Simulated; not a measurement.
# What PBE and HSE06 cost for Sr2ZrO4

The system is a crystal of composition Sr2ZrO4. A run at the HSE06 level (7 atoms, 6×6×6 k mesh) took 5.3 min, on 4 threads of an Arm Neoverse V1. Every run below took under ten minutes.

Cell: 7 atoms, space group I4/mmm, edges of 7.010 Å, angles of 145.8°, 145.8° and 49.1°, 15.47 Å³ per atom. Single points with forces, stress and bands on a path, run with an electronic-structure code. Settings: no spin polarisation. Each one ran with 4 threads of an Arm Neoverse V1.

| Method | Basis | k mesh | Gap (eV) | Pressure (GPa) | Largest force (eV/Å) | Wall time | Notes |
| --- | --- | --- | --- | --- | --- | --- | --- |
| PBE | PAW, 420 eV | 8×8×8 | 3.25 | 2.4 | 0.134 | 7.8 s |  |
| r²SCAN | PAW, 500 eV | 8×8×8 | 3.77 | 0.0 | 0.004 | 14 s | also fields on a grid |
| HSE06 | PAW, 420 eV | 6×6×6 | 4.73 | −0.9 | 0.137 | 5.3 min | also fields on a grid |
| PBE0 | PAW, 420 eV | 6×6×6 | 5.49 | −0.9 | 0.136 | 5.1 min | also fields on a grid |

No ratio to PBE is drawn for r²SCAN, HSE06 or PBE0, since the runs differ in settings.

Starting cell: 7 atoms, space group I4/mmm, edges of 7.044 Å, angles of 145.7°, 145.7° and 49.2°, 15.75 Å³ per atom. Relaxations of cell and atoms, computed with an electronic-structure code. Settings: an 8×8×8 k mesh; no spin polarisation. Hardware for each run: 4 threads of an Arm Neoverse V2.

| Method | Basis | Relaxed volume (Å³/atom) | Gap (eV) | Wall time |
| --- | --- | --- | --- | --- |
| PBEsol | PAW, 420 eV | 15.22 | 3.17 | 30 s |
| r²SCAN | PAW, 500 eV | 15.47 | 3.77 | 37 s |

No ratio is drawn from the two times, since the runs differ in settings.

The HSE06 run was launched with `dft run input.yaml --threads 4 --pin off --max-ram 5529MiB --backend cpu --events-out ev --progress --plain --runs-dir out`.

Times are wall-clock times, each measured once on a shared host, where other jobs can slow it. The times of the program are those of a development build of December 2026. Gaps are read on the k mesh, which can miss the band edges. Results belong to these settings; their convergence is not shown here.
